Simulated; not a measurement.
# Timings for C8H8: LDA, CCSD(T) and more

C8H8 (SMILES C12C3C4C1C1C2C3C41) has 16 atoms, and is taken here as neutral and with spin multiplicity 1. A run at the CCSD(T)/def2-TZVPP level (360 basis functions) finished in 24 s, on one NVIDIA H100 GPU and 2 threads of an AMD EPYC 7R13 (Zen 3).

Neighbour distances: C–C 1.56 Å, C–H 1.09 Å. Single points, run with an electronic-structure code. Each run used one NVIDIA H100 GPU and 2 threads of an AMD EPYC 7R13 (Zen 3).

| Method | Basis | Energy (hartree) | Correlation energy (hartree) | HOMO–LUMO gap (eV) | Wall time | Notes |
| --- | --- | --- | --- | --- | --- | --- |
| LDA | def2-TZVPP (360 functions) | −306.72772 | – | 6.36 | 4.2 s |  |
| revPBE-D4 | def2-TZVPP (360 functions) | −309.55017 | – | 6.57 | 7.5 s |  |
| B97M-V | def2-TZVPP (360 functions) | −309.59722 | – | 7.08 | 4.3 s |  |
| r²SCAN-D4 | def2-TZVPP (360 functions) | −309.38771 | – | 7.09 | 4.4 s | also forces |
| HF | aug-cc-pVTZ (552 functions) | −307.59972 | – | – | 7.5 s | scalar-relativistic; also forces |
| CAM-B3LYP-D4 | def2-TZVPP (360 functions) | −309.40474 | – | 11.07 | 7.0 s |  |
| HSE06-D4 | def2-TZVPP (360 functions) | −309.20868 | – | 7.93 | 6.5 s |  |
| PBE0-D4 | def2-TZVPP (360 functions) | −309.22807 | – | 8.71 | 3.6 s |  |
| PBE-QIDH | def2-TZVPP (360 functions) | −309.16399 | – | – | 9.0 s | 8 frozen orbitals |
| MP2 | def2-QZVPP (696 functions) | −308.87660 | −1.37053 | – | 9.5 s | 8 frozen orbitals |
| RPA@PBE | def2-TZVPP (360 functions) | −309.48749 | −2.06431 | – | 6.5 s | 8 frozen orbitals |
| CCSD(T) | def2-TZVPP (360 functions) | −308.89071 | −1.39717 | – | 24 s | 8 frozen orbitals |

No ratio to LDA/def2-TZVPP is drawn for the higher levels, because of different settings or a GPU on a shared host. A busy host probably lengthened the run of CAM-B3LYP-D4/def2-TZVPP.

Neighbour distances at the start: C–C 1.57 Å, C–H 1.11 Å. Geometry optimisations, run with an electronic-structure code. Hardware for each run: 4 threads of an Intel Xeon at 2.5 GHz (Skylake/Cascade Lake).

| Method | Basis | Energy (hartree) | Wall time |
| --- | --- | --- | --- |
| LDA | def2-SVP (152 functions) | −306.40953 | 14 s |
| r²SCAN-D4 | def2-TZVP (296 functions) | −309.38505 | 1.8 min |
| PBE0-D4 | def2-TZVP (296 functions) | −309.22543 | 79 s |

No ratio to LDA/def2-SVP is drawn for r²SCAN-D4/def2-TZVP or PBE0-D4/def2-TZVP, since the runs differ in settings.

The CCSD(T)/def2-TZVPP run was launched with `dft run in.yaml --threads 2 --pin off --events-out ev --progress --plain --max-ram 32768MiB --backend cuda --devices 0, --max-vram 18GiB`.

Each time is the wall time of a single run on a shared host, where other jobs can slow it. Other jobs may have used the GPU too. The times of the program are those of a development build of December 2026. Unless noted, its times include a search for a lower state from other starts. The results hold for the settings shown, and need not be converged.
